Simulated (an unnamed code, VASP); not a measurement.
MnAs at 5 levels of theory: results, times and hardware

The system is a crystal of composition MnAs. A run at the HSE06 level (4 atoms, 4×4×3 k mesh) finished in 32 min in VASP, with 2 MPI ranks on an Intel Xeon 6975P-C (Granite Rapids).

Cell: 4 atoms, space group P6_3/mmc, edges of 3.710, 3.710 and 5.691 Å, angles of 90°, 90° and 120°, 16.96 Å³ per atom. Single points with forces, stress and populations, run with VASP 6.6.1. Settings: plane waves to 520 eV with PAW (As, Mn_pv); spin-polarised.

Method  k mesh  Gap (eV)  Pressure (GPa)  Net moment (μB)  Wall time  Hardware
LDA     8×8×5   none      −15.2           5.64             51 s       1 MPI rank, Intel Xeon 6975P-C (Granite Rapids)
revPBE  8×8×5   none      −0.8            6.36             51 s       1 MPI rank, Intel Xeon 6975P-C (Granite Rapids)
r²SCAN  8×8×5   none      1.9             7.23             3.1 min    1 MPI rank, Intel Xeon 6975P-C (Granite Rapids)
HSE06   4×4×3   none      9.2             7.96             32 min     2 MPI ranks, Intel Xeon 6975P-C (Granite Rapids)

No ratio to LDA is drawn for r²SCAN or HSE06, because of different hardware or settings or possibly different loads on the hosts. The times of r²SCAN and HSE06 include a first step with PBE, which took 44 s and 11 s. A busy host probably lengthened the run of r²SCAN.

The starting cell is the same as above. Relaxations of cell and atoms, run with the unnamed code. Settings: spin-polarised.

Method      Basis        k mesh   Relaxed volume (Å³/atom)  Gap (eV)  Net moment (μB)  Notes
PBE-D3(BJ)  PAW, 420 eV  8×8×5    15.09                     none      5.20
r²SCAN      PAW, 500 eV  12×12×8  17.38                     none      7.33             also populations

Each step of the HSE06 run was launched with:
    mpirun -np 2 vasp_std > vasp.out

Times are wall-clock times, each measured once on a shared host, where other jobs can slow it. The unnamed code was a development build of December 2026. The 4×4×3 mesh is coarse, and a denser one would cost more. Some runs may not have reached the lowest state. Results belong to these settings; their convergence is not shown here.
